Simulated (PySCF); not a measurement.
# C5H10GaO3 at 2 levels of theory: results, times and hardware

C5H10GaO3 (SMILES O=C([O-])C1CC[O+]([GaH3-])C1) has 19 atoms, and is taken here with a charge of −1 and with spin multiplicity 1. An NMR calculation at the PBE0/pcSseg-1 level (227 basis functions) took 92 s in PySCF, on 1 thread of an Arm Neoverse N1. Every run below took under five minutes.

Neighbour distances include: Ga–O 2.04 Å, C–O 1.24 to 1.46 Å, C–C 1.51 to 1.59 Å, Ga–H 1.59 to 1.60 Å. NMR calculations, computed with PySCF 2.14.0 (with in-house routines). Settings: pcSseg-1 (227 functions); density fitting. Each one ran with 1 thread of an Arm Neoverse N1.
- PBE0 (also field gradients): 92 s; mean C shielding 103.6 ppm, mean H shielding 27.74 ppm, HOMO–LUMO gap 5.60 eV
- ωB97X-D: 1.9 min; mean C shielding 103.6 ppm, mean H shielding 27.89 ppm, HOMO–LUMO gap 9.20 eV

No ratio is drawn from the two times, since the runs differ in settings.

Each time is the wall time of a single run on a host shared with other jobs, which makes it rough. The results hold for the settings shown, and need not be converged.
